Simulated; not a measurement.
C2H6OSi2: results and run times by method

C2H6OSi2 has 11 atoms, and is taken here as neutral and with spin multiplicity 1. A run at the CCSD(T)/def2-TZVPP level (261 basis functions) took 94 s, on 4 threads of an Intel Xeon Platinum 8259CL (Cascade Lake). Every run below took under five minutes.

Neighbour distances include: Si–Si 2.34 Å, Si–C 1.82 Å, C–O 1.31 Å, C–C 1.30 Å. Single points, run with an electronic-structure code. Hardware for each run: 4 threads of an Intel Xeon Platinum 8259CL (Cascade Lake).

Method        Basis                       Energy (hartree)  Correlation energy (hartree)  HOMO–LUMO gap (eV)  Dipole (D)  Wall time  Notes
BLYP-D4       def2-TZVPP (261 functions)  −733.94285        –                             2.25                –           2.0 s
revPBE-D4     def2-TZVPP (261 functions)  −733.83675        –                             2.25                –           2.0 s
B97M-V        def2-TZVPP (261 functions)  −733.80183        –                             2.85                –           8.0 s
r²SCAN-D4     def2-TZVPP (261 functions)  −733.83289        –                             2.65                1.77        4.1 s      also forces
CAM-B3LYP-D4  def2-TZVPP (261 functions)  −733.91011        –                             7.04                –           3.8 s
HSE06-D4      def2-TZVPP (261 functions)  −733.52700        –                             3.75                –           3.5 s
PBE0-D4       def2-TZVPP (261 functions)  −733.54852        –                             4.53                –           3.1 s
PBE-QIDH      def2-TZVPP (261 functions)  −733.33999        –                             –                   –           6.5 s      13 frozen orbitals
MP2           def2-QZVPP (491 functions)  −732.76072        −0.85378                      –                   –           29 s       13 frozen orbitals
RPA@PBE       def2-TZVPP (261 functions)  −733.17208        −1.36780                      –                   –           4.5 s      13 frozen orbitals
CCSD(T)       def2-TZVPP (261 functions)  −732.76794        −0.88582                      –                   –           94 s       13 frozen orbitals

On like hardware and at like settings, PBE-QIDH/def2-TZVPP took about 3.3 times as long as BLYP-D4/def2-TZVPP, RPA@PBE/def2-TZVPP about 2.3 times and CCSD(T)/def2-TZVPP about 47 times. No ratio to BLYP-D4/def2-TZVPP is drawn for r²SCAN-D4/def2-TZVPP or MP2/def2-QZVPP, since the runs differ in settings.

The CCSD(T)/def2-TZVPP run was launched with:
    dft run in.yaml --threads 4 --pin off --events-out ev --progress --plain --max-ram 10444MiB

Each time is the wall time of a single run on a host shared with other jobs, which makes it rough. The program was a development build of December 2026, and later builds may differ in speed. Unless noted, its times include a search for a lower state from other starts. The results hold for the settings shown, and need not be converged.
